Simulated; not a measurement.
# CH9BSi2 at 2 levels of theory: results, times and hardware

CH9BSi2 (SMILES [BH3-][SiH+]C[SiH3]) has 13 atoms, and is taken here as neutral and with spin multiplicity 1. A run at the r²SCAN-D4/def2-SVP level (109 basis functions) finished in 4.8 s, on 2 threads of an Intel Xeon at 2.5 GHz (Skylake/Cascade Lake). Every run below took under ten seconds.

Neighbour distances include: Si–C 1.91 Å, B–Si 1.94 Å, Si–H 1.46 to 1.49 Å, C–H 1.09 Å. Single points, computed with an electronic-structure code. Hardware for each run: 2 threads of an Intel Xeon at 2.5 GHz (Skylake/Cascade Lake).

| Method | Basis | Energy (hartree) | Wall time | Notes |
| --- | --- | --- | --- | --- |
| r²SCAN-D4 | def2-SVP (109 functions) | −646.95631 | 4.8 s | no search from other starts |
| HF | STO-3G (37 functions) | −638.17801 | 1.1 s |  |

No cost ratio is given, since the runs differ in settings.

The r²SCAN-D4/def2-SVP run was launched with `dft run input.yaml --threads 2 --pin off --max-ram 4350MiB --events-out events.jsonl --progress --plain --runs-dir runs`.

Times are wall-clock times, each measured once on a shared host, where other jobs can slow it. The program was a development build of December 2026, and later builds may differ in speed. Unless noted, its times include a search for a lower state from other starts. Results belong to these settings; their convergence is not shown here.
